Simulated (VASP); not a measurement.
# CoAl16O24: results and run times by method

The system is a supercell of composition CoAl16O24. A run at the r²SCANh level (41 atoms, 1×1×1 k mesh) finished in 7.4 min in VASP, on one NVIDIA H100 GPU and 1 MPI rank on an AMD EPYC 7R13 (Zen 3).

Cell: 41 atoms, edges of 5.181, 10.361 and 10.361 Å, angles of 55.3°, 8.54 Å³ per atom. Single points with forces, stress and populations, run with VASP 6.6.1. Settings: a 1×1×1 k mesh; spin-polarised; total moment held.

| Method | Basis | Pressure (GPa) | Largest force (eV/Å) | Net moment (μB) | Wall time | Hardware | Notes |
| --- | --- | --- | --- | --- | --- | --- | --- |
| PBE | PAW (Al, Co, O), 520 eV | 12.5 | 0.023 | 1.00 | 5.2 min | 1 MPI rank, AMD EPYC (Zen 5) |  |
| r²SCANh | PAW (Al, Co, O), 580 eV | 3.2 | 0.545 | 1.00 | 7.4 min | 1 × NVIDIA H100 + 1 MPI rank, AMD EPYC 7R13 (Zen 3) | PRECFOCK = Fast; also fields on a grid |

No cost ratio is given, since the runs differ in hardware and settings. The time of r²SCANh includes a first step with PBE, which took 76 s. A busy host probably lengthened the run of r²SCANh.

Each step of the r²SCANh run was launched with `mpirun -np 1 vasp_gam > vasp.out`.

Each time is the wall time of a single run on a host shared with other jobs, which makes it rough. Other jobs may have used the GPU too. The 1×1×1 mesh is coarse, and a denser one would cost more. Results belong to these settings; their convergence is not shown here.
